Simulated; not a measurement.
# AlSi2H4OCl: results and run times by method

AlSi2H4OCl has 9 atoms, and is taken here as neutral and with spin multiplicity 1. A run at the r²SCAN-D4/def2-SVP level (106 basis functions) needed 3.0 s, on 2 threads of an Arm Neoverse V1. Every run below took under ten seconds.

Neighbour distances include: Al–Cl 2.06 Å, Si–Si 2.29 Å, Si–O 1.57 Å, Al–O 1.79 Å. Single points, computed with an electronic-structure code. Each run used 2 threads of an Arm Neoverse V1.

| Method | Basis | Energy (hartree) | Wall time | Notes |
| --- | --- | --- | --- | --- |
| r²SCAN-D4 | def2-SVP (106 functions) | −1358.67745 | 3.0 s | no search from other starts |
| HF | STO-3G (45 functions) | −1340.99705 | 0.26 s |  |

No cost ratio is given, since the runs differ in settings.

The r²SCAN-D4/def2-SVP run was launched with `dft run input.yaml --threads 2 --pin off --max-ram 4350MiB --events-out events.jsonl --progress --plain --runs-dir runs`.

Each time is the wall time of a single run on a shared host, where other jobs can slow it. The program was a development build of December 2026, and later builds may differ in speed. Unless noted, its times include a search for a lower state from other starts. The results hold for the settings shown, and need not be converged.
